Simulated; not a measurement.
# How long does CCSD(T) take for InSnSiH2F?

InSnSiH2F has 6 atoms, and is taken here as neutral and with spin multiplicity 1. A run at the CCSD(T)/def2-SVP level (94 basis functions) finished in 19 s, on 1 thread of an Intel Xeon Platinum 8259CL (Cascade Lake).

Neighbour distances include: In–Sn 3.46 Å, Sn–Si 2.51 Å, In–Si 3.00 Å, Sn–F 2.14 Å. Single points, computed with an electronic-structure code. Settings: core potential. Each run used 1 thread of an Intel Xeon Platinum 8259CL (Cascade Lake).
- PBE0 (def2-TZVPD, 213 functions; also forces): 19 s; energy −794.87647 hartree, HOMO–LUMO gap 2.90 eV, dipole 1.31 D
- MP2 (def2-TZVPP, 201 functions; 14 frozen orbitals): 18 s; energy −793.15645 hartree, correlation energy −0.96419 hartree
- CCSD(T) (def2-SVP, 94 functions; 14 frozen orbitals): 19 s; energy −792.46549 hartree, correlation energy −0.51129 hartree

No ratio to PBE0/def2-TZVPD is drawn for MP2/def2-TZVPP or CCSD(T)/def2-SVP, since the runs differ in settings.

The CCSD(T)/def2-SVP run was launched with `dft run input.yaml --threads 1 --pin off --max-ram 2610MiB --events-out events.jsonl --progress --plain --runs-dir runs`.

Times are wall-clock times, each measured once on a shared host, where other jobs can slow it. The times of the program are those of a development build of December 2026. Unless noted, its times include a search for a lower state from other starts. Results belong to these settings; their convergence is not shown here.
